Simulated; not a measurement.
# How long does RPA@PBE take for Ti3O4?

Ti3O4 has 7 atoms, and is taken here with a charge of +1 and with spin multiplicity 2. A run at the RPA@PBE/def2-TZVP level (259 basis functions) took 25 s, on 4 threads of an Arm Neoverse V2, building on an earlier run. Every run below took under five minutes.

Neighbour distances: Ti–Ti 2.55 to 3.09 Å, Ti–O 1.59 to 1.89 Å. Single points, run with an electronic-structure code. Settings: unrestricted; no search from other starts. Each one ran with 4 threads of an Arm Neoverse V2.

| Method | Basis | Energy (hartree) | Correlation energy (hartree) | Wall time | Notes |
| --- | --- | --- | --- | --- | --- |
| PBE-D4 | def2-TZVP (259 functions) | −2848.58472 | – | 12 s | started from an earlier run; also forces |
| B97M-V | def2-TZVP (259 functions) | −2848.75703 | – | 2.3 min | started from an earlier run |
| r²SCAN-D4 | def2-TZVP (259 functions) | −2849.28729 | – | 77 s | started from an earlier run |
| HF | STO-3G (74 functions) | −2815.08634 | – | 1.4 s |  |
| LC-ωPBE | def2-TZVP (259 functions) | −2848.71395 | – | 41 s | started from an earlier run |
| PBE0-D4 | def2-TZVP (259 functions) | −2848.55330 | – | 93 s | started from an earlier run |
| MP2 | def2-TZVP (259 functions) | −2846.85070 | −2.00067 | 40 s | 19 frozen orbitals; started from an earlier run |
| RPA@PBE | def2-TZVP (259 functions) | −2847.64545 | −3.13772 | 25 s | 19 frozen orbitals; started from an earlier run |

No ratio to PBE-D4/def2-TZVP is drawn for the higher levels, since the runs differ in settings. ⟨S²⟩ of the unrestricted determinant reaches 1.70, against 0.75 for a pure spin state.

The RPA@PBE/def2-TZVP run was launched with `dft run in.yaml --threads 4 --pin off --events-out ev --progress --plain --max-ram 4787MiB`.

Times are wall-clock times, each measured once on a host shared with other jobs, which makes it rough. The program was a development build of December 2026, and later builds may differ in speed. The results hold for the settings shown, and need not be converged.
